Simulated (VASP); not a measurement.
# Timings for TlSe: PBE and r²SCAN

The system is a crystal of composition TlSe. A run at the r²SCAN level (2 atoms, 14×14×14 k mesh) needed 1.8 min in VASP, with 1 MPI rank on an Intel Xeon 6975P-C (Granite Rapids). Every run below took under five minutes.

Cell: 2 atoms, space group Pm-3m, edges of 3.753 Å, angles of 90°, 26.42 Å³ per atom. Single points, computed with VASP 6.6.1. Settings: plane waves to 520 eV with PAW (Se, Tl_d); a 14×14×14 k mesh; no spin polarisation.

| Method | Gap (eV) | Pressure (GPa) | Wall time | Hardware | Notes |
| --- | --- | --- | --- | --- | --- |
| PBE-D3(BJ) | none | −2.1 | 75 s | 1 MPI rank, AMD EPYC 7R43 (Zen 3) | also fields on a grid |
| r²SCAN | none | −1.0 | 1.8 min | 1 MPI rank, Intel Xeon 6975P-C (Granite Rapids) |  |

No cost ratio is given, since the runs differ in hardware and settings. The time of r²SCAN includes a first step with PBE, which took 23 s.

Each step of the r²SCAN run was launched with `mpirun -np 1 vasp_std > vasp.out`.

Each time is the wall time of a single run on a shared host, where other jobs can slow it. Results belong to these settings; their convergence is not shown here.
